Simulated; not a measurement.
# The cost of calculations on CH4O6P

CH4O6P (SMILES O=C[O-].O=P(O)(O)O) has 12 atoms, and is taken here with a charge of −1 and with spin multiplicity 1. A geometry optimisation at the PBE0-D4/def2-TZVPD level (356 basis functions) finished in 1.7 min, on 4 threads of an Intel Xeon Platinum 8488C (Sapphire Rapids). Every run below took under five minutes.

Neighbour distances at the start: P–O 1.50 to 1.65 Å, C–O 1.26 to 1.27 Å, O–H 1.00 to 1.03 Å, C–H 1.13 Å. No bond of normal length joins CHO2 and PH3O4, which come within 1.59 Å. Geometry optimisations, computed with an electronic-structure code. Hardware for each run: 4 threads of an Intel Xeon Platinum 8488C (Sapphire Rapids).

| Method | Basis | Energy (hartree) | Wall time |
| --- | --- | --- | --- |
| PBE-D4 | def2-SVPD (214 functions) | −832.37238 | 11 s |
| HF | 6-31G* (132 functions) | −830.28662 | 17 s |
| PBE0-D4 | def2-TZVPD (356 functions) | −833.07537 | 1.7 min |

No ratio to PBE-D4/def2-SVPD is drawn for PBE0-D4/def2-TZVPD, since the runs differ in settings.

The PBE0-D4/def2-TZVPD run was launched with `dft run input.yaml --threads 4 --pin off --max-ram 10240MiB --backend cpu --events-out ev --progress --plain --runs-dir out`.

Each time is the wall time of a single run on a shared host, where other jobs can slow it. The times of the program are those of a development build of December 2026. Unless noted, its times include a search for a lower state from other starts. Results belong to these settings; their convergence is not shown here.
